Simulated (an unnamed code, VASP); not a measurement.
# Pb6Se6 at 2 levels of theory: results, times and hardware

The system is a slab of composition Pb6Se6. A run at the HSE06 level (12 atoms, 4×4×1 k mesh) took 13 s in the unnamed code, on one NVIDIA GB200 GPU and 8 threads of an Arm Neoverse V2.

Cell: 12 atoms, edges of 4.313, 4.313 and 28.250 Å, angles of 90°. Single point with forces, populations and analysis of states, run with the unnamed code. Settings: plane waves to 420 eV with PAW; a 4×4×1 k mesh; no spin polarisation. HSE06 took 13 s on one NVIDIA GB200 GPU and 8 threads of an Arm Neoverse V2. Result: gap 1.27 eV, largest force 0.128 eV/Å.

The cell is the same as above. Single point with forces, stress and fields on a grid, run with VASP 6.6.1. Settings: plane waves to 520 eV with PAW (Pb_d, Se); a 6×6×1 k mesh; no spin polarisation. PBEsol result: gap 0.81 eV, largest force 0.036 eV/Å.

A busy host probably lengthened the run of PBEsol.

The HSE06 run was launched with `dft run in.yaml --threads 8 --pin off --max-ram 118750MiB --runs-dir r --events-out ev --progress --plain --backend cuda --devices 0, --max-vram 170GiB`.

Each time is the wall time of a single run on a shared host, where other jobs can slow it. Other jobs may have used the GPU too. The times of the unnamed code are those of a development build of December 2026. Gaps lie between the cell's highest filled and lowest empty level on the k mesh. The results hold for the settings shown, and need not be converged.
